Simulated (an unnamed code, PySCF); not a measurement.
# C3H12BPSi: results and run times by method

C3H12BPSi (SMILES CC(C)BP[SiH3]) has 18 atoms, and is taken here as neutral and with spin multiplicity 1. A run at the CCSD(T)/def2-SVP level (152 basis functions) needed 27 s in the unnamed code, on 4 threads of an Arm Neoverse V1.

Neighbour distances include: Si–P 2.25 Å, B–P 1.88 Å, C–C 1.53 to 1.54 Å, B–C 1.57 Å. Single points, computed with the unnamed code. Hardware for each run: 4 threads of an Arm Neoverse V1.
- MP2 (def2-TZVPP, 376 functions; 14 frozen orbitals): 11 s; energy −775.93279 hartree, correlation energy −0.91791 hartree
- CCSD(T) (def2-SVP, 152 functions; 14 frozen orbitals): 27 s; energy −775.50650 hartree, correlation energy −0.86462 hartree

No cost ratio is given, since the runs differ in settings.

Another geometry was used too. Neighbour distances include: Si–P 2.22 Å, B–P 1.84 Å, C–C 1.53 to 1.54 Å, B–C 1.59 Å. TDDFT calculation with polarisability and fields on a grid, run with PySCF 2.14.0 (with in-house routines). Settings: def2-SVPD (224 functions); density fitting; PBE0 (6 singlets and 2 triplets). Result: lowest singlet excitation 4.74 eV, HOMO–LUMO gap 5.81 eV.

Another geometry was used too. Neighbour distances include: Si–P 2.22 Å, B–P 1.85 Å, C–C 1.53 to 1.54 Å, B–C 1.59 Å. Single point, run with the unnamed code. Settings: def2-SVP (152 functions); no search from other starts. r²SCAN-D4 took 2.2 s on 4 threads of an Arm Neoverse V1. Result: energy −776.77688 hartree.

The CCSD(T)/def2-SVP run was launched with `dft run input.yaml --threads 4 --pin off --max-ram 7830MiB --events-out events.jsonl --progress --plain --runs-dir runs`.

Each time is the wall time of a single run on a shared host, where other jobs can slow it. The unnamed code was a development build of December 2026, and later builds may differ in speed. Unless noted, its times include a search for a lower state from other starts. The results hold for the settings shown, and need not be converged.
